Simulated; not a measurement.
# Timings for C2H5OSi: LDA, CCSD(T) and more

C2H5OSi (SMILES C=C[SiH2][O]) has 9 atoms, and is taken here as neutral and with spin multiplicity 2. A run at the CCSD(T)/def2-TZVPP level (205 basis functions) finished in 3.3 min, on 4 threads of an Arm Neoverse V1.

Neighbour distances include: Si–O 1.66 Å, Si–C 1.85 Å, C–C 1.33 Å, Si–H 1.49 to 1.50 Å. Single points, run with an electronic-structure code. Settings: unrestricted. Hardware for each run: 4 threads of an Arm Neoverse V1.

| Method | Basis | Energy (hartree) | Correlation energy (hartree) | Dipole (D) | Wall time | Notes |
| --- | --- | --- | --- | --- | --- | --- |
| LDA | def2-TZVPP (205 functions) | −441.47881 | – | – | 2.9 s |  |
| revPBE-D4 | def2-TZVPP (205 functions) | −443.85128 | – | – | 4.3 s |  |
| B97M-V | def2-TZVPP (205 functions) | −443.84769 | – | – | 26 s |  |
| r²SCAN-D4 | def2-TZVPP (205 functions) | −443.83075 | – | 2.46 | 13 s | also forces |
| HSE06-D4 | def2-TZVPP (205 functions) | −443.62663 | – | – | 10 s |  |
| PBE0-D4 | def2-TZVPP (205 functions) | −443.64178 | – | – | 8.5 s |  |
| r²SCANh-D4 | def2-TZVPP (205 functions) | −443.82122 | – | – | 15 s |  |
| PBE-QIDH | def2-TZVPP (205 functions) | −443.52531 | – | – | 11 s | 8 frozen orbitals |
| MP2 | def2-QZVPP (391 functions) | −443.17751 | −0.67447 | – | 63 s | 8 frozen orbitals |
| RPA@PBE | def2-TZVPP (205 functions) | −443.52521 | −1.10983 | – | 11 s | 8 frozen orbitals |
| CCSD(T) | def2-TZVPP (205 functions) | −443.18875 | −0.70200 | – | 3.3 min | 8 frozen orbitals |

No ratio to LDA/def2-TZVPP is drawn for the higher levels, because of different settings or searches for a lower state.

The CCSD(T)/def2-TZVPP run was launched with `dft run in.yaml --threads 4 --pin off --events-out ev --progress --plain --max-ram 10444MiB`.

Times are wall-clock times, each measured once on a host shared with other jobs, which makes it rough. The times of the program are those of a development build of December 2026. Unless noted, its times include a search for a lower state from other starts. The results hold for the settings shown, and need not be converged.
